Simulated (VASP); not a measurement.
# How long does r²SCAN take for GaAl3?

The system is a crystal of composition GaAl3. A run at the r²SCAN level (4 atoms, 16×10×10 k mesh) finished in 12 min in VASP, with 4 MPI ranks on an Intel Xeon Platinum 8375C (Ice Lake).

Cell: 4 atoms, space group Cmmm, edges of 2.869, 5.008 and 5.008 Å, angles of 69.9°, 90° and 90°, 16.89 Å³ per atom. Single points with forces and stress, computed with VASP 6.6.1. Settings: a 16×10×10 k mesh; no spin polarisation.

| Method | Basis | Gap (eV) | Pressure (GPa) | Wall time | Hardware |
| --- | --- | --- | --- | --- | --- |
| PBE | PAW (Al, Ga_d), 500 eV | none | 0.0 | 6.0 min | 1 MPI rank, Intel Xeon (Emerald Rapids) |
| r²SCAN | PAW (Al, Ga_d), 520 eV | none | −3.5 | 12 min | 4 MPI ranks, Intel Xeon Platinum 8375C (Ice Lake) |

No cost ratio is given, since the runs differ in hardware and settings. The time of r²SCAN includes a first step with PBE, which took 3.5 min.

Each step of the r²SCAN run was launched with `mpirun -np 4 vasp_std > vasp.out`.

Each time is the wall time of a single run on a shared host, where other jobs can slow it. Results belong to these settings; their convergence is not shown here.
